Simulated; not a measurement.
# What PBE and CCSD(T) cost for CH7ClSSi2

CH7ClSSi2 (SMILES S[SiH2][SiH2]CCl) has 12 atoms, and is taken here as neutral and with spin multiplicity 1. A run at the CCSD(T)/def2-TZVPP level (297 basis functions) needed 3.5 min, on 4 threads of an Arm Neoverse V2. Every run below took under five minutes.

Neighbour distances include: Si–S 2.14 Å, Si–Si 2.34 Å, C–Cl 1.79 Å, Si–C 1.89 Å. Single points, computed with an electronic-structure code. Hardware for each run: 4 threads of an Arm Neoverse V2.

| Method | Basis | Energy (hartree) | Correlation energy (hartree) | HOMO–LUMO gap (eV) | Dipole (D) | Wall time | Notes |
| --- | --- | --- | --- | --- | --- | --- | --- |
| PBE-D4 | def2-TZVPP (297 functions) | −1479.07125 | – | 4.42 | 1.20 | 3.1 s | also forces |
| r²SCAN-D4 | def2-TZVPP (297 functions) | −1479.64810 | – | 4.92 | 1.28 | 6.0 s | also forces |
| PBE0-D4 | def2-TZVPP (297 functions) | −1479.20780 | – | 6.43 | – | 4.3 s |  |
| ωB97M-V | def2-TZVPP (297 functions) | −1479.65929 | – | 10.28 | 1.26 | 16 s | also forces |
| ωB97X-V | def2-TZVPP (297 functions) | −1479.55318 | – | 10.74 | – | 11 s |  |
| B2PLYP | def2-TZVPP (297 functions) | −1479.23844 | – | – | – | 6.5 s | 21 frozen orbitals |
| MP2 | def2-QZVPP (547 functions) | −1477.82791 | −0.85472 | – | – | 27 s | 21 frozen orbitals |
| CCSD(T) | def2-TZVPP (297 functions) | −1477.83538 | −0.90598 | – | – | 3.5 min | 21 frozen orbitals |

On like hardware and at like settings, r²SCAN-D4/def2-TZVPP took about 2.0 times as long as PBE-D4/def2-TZVPP, and ωB97M-V/def2-TZVPP about 5.1 times. No ratio to PBE-D4/def2-TZVPP is drawn for the other higher levels, since the runs differ in settings.

The CCSD(T)/def2-TZVPP run was launched with `dft run in.yaml --threads 4 --pin off --events-out ev --progress --plain --max-ram 10444MiB`.

Times are wall-clock times, each measured once on a host shared with other jobs, which makes it rough. The program was a development build of December 2026, and later builds may differ in speed. Unless noted, its times include a search for a lower state from other starts. Results belong to these settings; their convergence is not shown here.
